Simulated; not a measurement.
# What HF and r²SCAN cost for CH6InSi2

CH6InSi2 (SMILES C[Si](=[SiH2])[InH+]) has 10 atoms, and is taken here with a charge of +1 and with spin multiplicity 1. A run at the r²SCAN-D4/def2-SVP level (106 basis functions) took 2.4 s, on 2 threads of an Intel Xeon Platinum 8259CL (Cascade Lake).

Neighbour distances include: In–Si 2.92 Å, Si–Si 2.37 Å, Si–C 1.93 Å, In–H 1.99 Å. Single points, computed with an electronic-structure code. Each one ran with 2 threads of an Intel Xeon Platinum 8259CL (Cascade Lake).

| Method | Basis | Energy (hartree) | HOMO–LUMO gap (eV) | Wall time | Notes |
| --- | --- | --- | --- | --- | --- |
| r²SCAN-D4 | def2-SVP (106 functions) | −810.27327 | 1.87 | 2.4 s | no search from other starts; core potential |
| HF | STO-3G (56 functions) | −6294.73729 | – | 0.79 s |  |

No ratio is drawn from the two times, since the runs differ in settings.

The r²SCAN-D4/def2-SVP run was launched with `dft run input.yaml --threads 2 --pin off --max-ram 4350MiB --events-out events.jsonl --progress --plain --runs-dir runs`.

Each time is the wall time of a single run on a shared host, where other jobs can slow it. The times of the program are those of a development build of December 2026. Unless noted, its times include a search for a lower state from other starts. The results hold for the settings shown, and need not be converged.
